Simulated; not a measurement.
# What PBEsol and HSE06 cost for Ge3SiO8

The system is a periodic cell of composition Ge3SiO8. A run at the HSE06 level (72 atoms, 1×1×1 k mesh) finished in 6.2 min, on 7 threads of an Arm Neoverse V2. Every run below took under ten minutes.

Starting cell: 72 atoms, space group P1, edges of 9.962, 9.962 and 11.255 Å, angles of 90°, 90° and 120°, 13.43 Å³ per atom. Relaxation of the atoms and part of the cell, computed with an electronic-structure code. Further output: populations. Settings: plane waves to 420 eV with PAW; a 1×1×1 shifted k mesh; no spin polarisation. PBEsol took 1.9 min on 7 threads of an Arm Neoverse V2. Result: relaxed volume 13.38 Å³/atom, gap 4.74 eV.

Another cell: 72 atoms, space group P1, edges of 9.969, 9.944 and 11.221 Å, angles of 90°, 90° and 120°, 13.38 Å³ per atom. Single point with forces, populations and analysis of states, computed with an electronic-structure code. Settings: plane waves to 420 eV with PAW; a 1×1×1 k mesh; no spin polarisation. HSE06 took 6.2 min on 7 threads of an Arm Neoverse V2. Result: gap 5.69 eV, largest force 0.459 eV/Å.

The HSE06 run was launched with `dft run in.yaml --threads 7 --pin off --max-ram 13300MiB --runs-dir r --events-out ev --progress --plain`.

Each time is the wall time of a single run on a shared host, where other jobs can slow it. The times of the program are those of a development build of December 2026. Gaps are read on the k mesh, which can miss the band edges. The 1×1×1 mesh is coarse, and a denser one would cost more. The results hold for the settings shown, and need not be converged.
